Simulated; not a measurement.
How long does CCSD(T) take for AlSi2H7O?

AlSi2H7O (SMILES [SiH3][O][AlH][SiH3]) has 11 atoms, and is taken here as neutral and with spin multiplicity 1. A run at the CCSD(T)/def2-TZVPP level (255 basis functions) took 68 s, on 4 threads of an Arm Neoverse V2. Every run below took under five minutes.

Neighbour distances include: Al–Si 2.45 Å, Si–O 1.63 Å, Al–O 1.69 Å, Si–H 1.49 Å. Single points, computed with an electronic-structure code. Each one ran with 4 threads of an Arm Neoverse V2.

Method     Basis                       Energy (hartree)  Correlation energy (hartree)  HOMO–LUMO gap (eV)  Dipole (D)  Wall time  Notes
PBE-D4     def2-TZVPP (255 functions)  −900.45530        –                             4.06                0.30        1.9 s      also forces
r²SCAN-D4  def2-TZVPP (255 functions)  −900.86644        –                             4.56                0.30        3.8 s      also forces
PBE0-D4    def2-TZVPP (255 functions)  −900.54353        –                             5.95                –           2.4 s
ωB97M-V    def2-TZVPP (255 functions)  −900.88419        –                             9.61                0.31        9.0 s      also forces
ωB97X-V    def2-TZVPP (255 functions)  −900.83057        –                             10.12               –           6.5 s
B2PLYP     def2-TZVPP (255 functions)  −900.57594        –                             –                   –           4.0 s      16 frozen orbitals
MP2        def2-QZVPP (477 functions)  −899.52034        −0.60945                      –                   –           15 s       16 frozen orbitals
CCSD(T)    def2-TZVPP (255 functions)  −899.52503        −0.64388                      –                   –           68 s       16 frozen orbitals

At the same numerical settings on the same kind of machine, r²SCAN-D4/def2-TZVPP took about 2.0 times as long as PBE-D4/def2-TZVPP, and ωB97M-V/def2-TZVPP about 4.6 times. No ratio to PBE-D4/def2-TZVPP is drawn for the other higher levels, since the runs differ in settings.

The CCSD(T)/def2-TZVPP run was launched with:
    dft run in.yaml --threads 4 --pin off --events-out ev --progress --plain --max-ram 10444MiB

Each time is the wall time of a single run on a host shared with other jobs, which makes it rough. The program was a development build of December 2026, and later builds may differ in speed. Unless noted, its times include a search for a lower state from other starts. The results hold for the settings shown, and need not be converged.
